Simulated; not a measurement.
# How long does CCSD(T) take for C2H4F2Sn?

C2H4F2Sn has 9 atoms, and is taken here as neutral and with spin multiplicity 1. A run at the CCSD(T)/def2-TZVPP level (230 basis functions) finished in 3.4 min, on 4 threads of an Arm Neoverse V1.

Neighbour distances: C–F 1.30 Å, C–C 1.33 Å, Sn–H 1.77 Å, C–H 1.08 Å. No bond of normal length joins C2H2F2 and SnH2, which come within 2.66 Å. Single points, computed with an electronic-structure code. Settings: core potential. Each one ran with 4 threads of an Arm Neoverse V1.

| Method | Basis | Energy (hartree) | Correlation energy (hartree) | HOMO–LUMO gap (eV) | Dipole (D) | Wall time | Notes |
| --- | --- | --- | --- | --- | --- | --- | --- |
| LDA | def2-TZVPP (230 functions) | −490.32643 | – | 2.53 | – | 1.3 s |  |
| revPBE-D4 | def2-TZVPP (230 functions) | −492.63946 | – | 2.71 | – | 2.0 s |  |
| B97M-V | def2-TZVPP (230 functions) | −492.59205 | – | 2.97 | – | 8.5 s |  |
| r²SCAN-D4 | def2-TZVPP (230 functions) | −492.61262 | – | 3.08 | 2.04 | 4.6 s | also forces |
| HSE06-D4 | def2-TZVPP (230 functions) | −492.36909 | – | 3.61 | – | 3.0 s |  |
| PBE0-D4 | def2-TZVPP (230 functions) | −492.38349 | – | 4.36 | – | 2.7 s |  |
| ωB97X-V | def2-TZVPP (230 functions) | −492.54523 | – | 8.44 | – | 7.5 s |  |
| B2PLYP | def2-TZVPP (230 functions) | −492.27005 | – | – | – | 6.0 s | 8 frozen orbitals |
| MP2 | def2-QZVPP (430 functions) | −491.77886 | −1.42411 | – | – | 18 s | 8 frozen orbitals |
| RPA@PBE | def2-TZVPP (230 functions) | −492.00955 | −1.73942 | – | – | 5.5 s | 8 frozen orbitals |
| CCSD(T) | def2-TZVPP (230 functions) | −491.54117 | −1.20012 | – | – | 3.4 min | 8 frozen orbitals |

At the same numerical settings on the same kind of machine, B2PLYP/def2-TZVPP took about 4.8 times as long as LDA/def2-TZVPP, RPA@PBE/def2-TZVPP about 4.4 times and CCSD(T)/def2-TZVPP about 160 times. No ratio to LDA/def2-TZVPP is drawn for r²SCAN-D4/def2-TZVPP or MP2/def2-QZVPP, since the runs differ in settings.

The CCSD(T)/def2-TZVPP run was launched with `dft run in.yaml --threads 4 --pin off --events-out ev --progress --plain --max-ram 10444MiB`.

Each time is the wall time of a single run on a host shared with other jobs, which makes it rough. The times of the program are those of a development build of December 2026. Unless noted, its times include a search for a lower state from other starts. Results belong to these settings; their convergence is not shown here.
